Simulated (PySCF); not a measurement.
# C6H11AlO3: results and run times by method

C6H11AlO3 (SMILES CC(C)OC1=C[O][AlH2-][O+]=C1) has 21 atoms, and is taken here as neutral and with spin multiplicity 1. An NMR calculation at the PBE0/pcSseg-1 level (232 basis functions) took 42 s in PySCF, on 1 thread of an Arm Neoverse V2. Every run below took under a minute.

Neighbour distances include: Al–O 1.87 Å, C–O 1.27 to 1.43 Å, C–C 1.40 to 1.52 Å, Al–H 1.59 Å. NMR calculations, run with PySCF 2.14.0 (with in-house routines). Settings: pcSseg-1 (232 functions); density fitting. Each one ran with 1 thread of an Arm Neoverse V2.

| Method | Mean C shielding (ppm) | Mean H shielding (ppm) | HOMO–LUMO gap (eV) | Wall time | Notes |
| --- | --- | --- | --- | --- | --- |
| KT2 | 81.4 | 27.94 | 2.70 | 59 s |  |
| PBE0 | 76.3 | 28.00 | 4.75 | 42 s | continuum solvent, dichloromethane |

No ratio is drawn from the two times, since the runs differ in settings.

Each time is the wall time of a single run on a host shared with other jobs, which makes it rough. Results belong to these settings; their convergence is not shown here.
